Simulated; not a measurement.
# What PBE and HSE06 cost for ScSi11N15

The system is a supercell of composition ScSi11N15 with a charge of −1 per cell. A run at the HSE06 level (27 atoms, 1×1×1 shifted k mesh) took 28 s, on 8 threads of an Arm Neoverse V2, building on an earlier run. Every run below took under a minute.

Cell: 27 atoms, edges of 7.663, 7.663 and 5.852 Å, angles of 90°, 90° and 120°, 11.02 Å³ per atom. Single points with forces, run with an electronic-structure code. Settings: a 1×1×1 shifted k mesh; spin-polarised; total moment held. Each run used 8 threads of an Arm Neoverse V2.

| Method | Basis | Gap (eV) | Largest force (eV/Å) | Net moment (μB) | Wall time | Notes |
| --- | --- | --- | --- | --- | --- | --- |
| PBE | PAW (an earlier set), 550 eV | 0.73 | 0.006 | 1.00 | 4.2 s |  |
| r²SCAN | PAW (an earlier set), 500 eV | 1.24 | 0.354 | 1.00 | 9.2 s |  |
| HSE06 | PAW (an earlier set), 420 eV | 1.85 | 0.409 | 1.00 | 28 s | started from an earlier run; also populations, field gradients and analysis of states |

No ratio to PBE is drawn for r²SCAN or HSE06, since the runs differ in settings.

The HSE06 run was launched with `dft run input.yaml --threads 8 --pin off --max-ram 19783MiB --backend cpu --events-out ev --progress --plain --runs-dir out`.

Each time is the wall time of a single run on a host shared with other jobs, which makes it rough. The times of the program are those of a development build of December 2026. With spin, its times can include a search for a lower state. Gaps lie between the cell's highest filled and lowest empty level on the k mesh. The 1×1×1 mesh is coarse, and a denser one would cost more. The results hold for the settings shown, and need not be converged.
